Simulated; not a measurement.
# The cost of calculations on Li8Nb7WO24

The system is a supercell of composition Li8Nb7WO24. A run at the HSE06 level (40 atoms, 1×1×1 shifted k mesh) finished in 57 s, on 8 threads of an AMD EPYC 9R45 (Zen 5), building on an earlier run. Every run below took under a minute.

Cell: 40 atoms, edges of 5.550, 11.101 and 11.101 Å, angles of 55.7°, 10.90 Å³ per atom. Single points with forces, computed with an electronic-structure code. Settings: a 1×1×1 shifted k mesh; spin-polarised; total moment held. Hardware for each run: 8 threads of an AMD EPYC 9R45 (Zen 5).

| Method | Basis | Gap (eV) | Largest force (eV/Å) | Net moment (μB) | Wall time | Notes |
| --- | --- | --- | --- | --- | --- | --- |
| PBE | PAW (an earlier set), 550 eV | 0.31 | 0.023 | 1.00 | 5.4 s |  |
| r²SCAN | PAW (an earlier set), 500 eV | 0.52 | 0.285 | 1.00 | 9.2 s |  |
| HSE06 | PAW (an earlier set), 420 eV | 1.19 | 0.895 | 1.00 | 57 s | started from an earlier run; also populations, field gradients and analysis of states |

No ratio to PBE is drawn for r²SCAN or HSE06, since the runs differ in settings.

The HSE06 run was launched with `dft run input.yaml --threads 8 --pin off --max-ram 18841MiB --backend cpu --events-out ev --progress --plain --runs-dir out`.

Times are wall-clock times, each measured once on a host shared with other jobs, which makes it rough. The times of the program are those of a development build of December 2026. With spin, its times can include a search for a lower state. Gaps lie between the cell's highest filled and lowest empty level on the k mesh. The 1×1×1 mesh is coarse, and a denser one would cost more. Results belong to these settings; their convergence is not shown here.
